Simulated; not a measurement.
# MoCr2Ge6 at 2 levels of theory: results, times and hardware

The system is a crystal of composition MoCr2Ge6. A run at the r²SCAN level (9 atoms, 12×12×12 k mesh) needed 5.3 min, on 4 threads of an Arm Neoverse V1. Every run below took under ten minutes.

Cell: 9 atoms, space group Immm, edges of 6.579 Å, angles of 151.2°, 103.5° and 83.7°, 14.52 Å³ per atom. Single points with forces and stress, computed with an electronic-structure code. Settings: no spin polarisation.

| Method | Basis | k mesh | Gap (eV) | Pressure (GPa) | Largest force (eV/Å) | Wall time | Hardware | Notes |
| --- | --- | --- | --- | --- | --- | --- | --- | --- |
| PBE | PAW, 420 eV | 6×6×6 | none | 0.0 | 0.017 | 6.8 s | 4 threads, Arm Neoverse V2 |  |
| r²SCAN | PAW, 500 eV | 12×12×12 | none | −4.3 | 0.134 | 5.3 min | 4 threads, Arm Neoverse V1 | also bands on a path, DOS, Bader charges, populations and fields on a grid |

No cost ratio is given, since the runs differ in hardware and settings.

The r²SCAN run was launched with `dft run input.yaml --threads 4 --pin off --max-ram 8192MiB --backend cpu --events-out ev --progress --plain --runs-dir out`.

Times are wall-clock times, each measured once on a host shared with other jobs, which makes it rough. The times of the program are those of a development build of December 2026. The results hold for the settings shown, and need not be converged.
